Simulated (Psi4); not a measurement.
C4H11N: results and run times by method

C4H11N has 16 atoms, and is taken here with a charge of +1 and with spin multiplicity 2. A run at the B3LYP/6-31G* level (92 basis functions) took 62 s in Psi4, on 1 thread of an Intel Xeon 6975P-C (Granite Rapids).

Neighbour distances: C–N 1.45 Å, C–C 1.52 to 1.53 Å, N–H 1.01 Å, C–H 1.09 to 1.10 Å. Single points with forces, run with Psi4 1.11. Settings: unrestricted. Hardware for each run: 1 thread of an Intel Xeon 6975P-C (Granite Rapids).

Method  Basis                  Energy (hartree)  Wall time
HF      3-21G (67 functions)   −210.85857        3.6 s
B3LYP   6-31G* (92 functions)  −213.46791        62 s
HSE06   6-31G* (92 functions)  −213.22093        1.8 min

No ratio to HF/3-21G is drawn for B3LYP/6-31G* or HSE06/6-31G*, since the runs differ in settings.

The B3LYP/6-31G* run was launched with:
    psi4 job.dat job.out -n 1

Times are wall-clock times, each measured once on a host shared with other jobs, which makes it rough. Results belong to these settings; their convergence is not shown here.
